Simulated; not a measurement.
# What PBE and r²SCAN cost for Ca2Si3N3

The system is a crystal of composition Ca2Si3N3. A run at the r²SCAN level (8 atoms, 6×6×6 k mesh) took 32 s, on 1 thread of an Arm Neoverse V1. Every run below took under a minute.

Cell: 8 atoms, space group R32, edges of 4.934 Å, angles of 90.7°, 15.01 Å³ per atom. Single points with forces and stress, computed with an electronic-structure code. Settings: a 6×6×6 k mesh; no spin polarisation. Each one ran with 1 thread of an Arm Neoverse V1.
- PBE (plane waves to 420 eV with PAW): 15 s; no gap, pressure 0.0 GPa, largest force 0.005 eV/Å
- r²SCAN (plane waves to 500 eV with PAW): 32 s; no gap, pressure −2.8 GPa, largest force 0.157 eV/Å

No ratio is drawn from the two times, since the runs differ in settings.

The r²SCAN run was launched with `dft run input.yaml --threads 1 --pin off --max-ram 2560MiB --backend cpu --events-out ev --progress --plain --runs-dir out`.

Each time is the wall time of a single run on a host shared with other jobs, which makes it rough. The program was a development build of December 2026, and later builds may differ in speed. The results hold for the settings shown, and need not be converged.
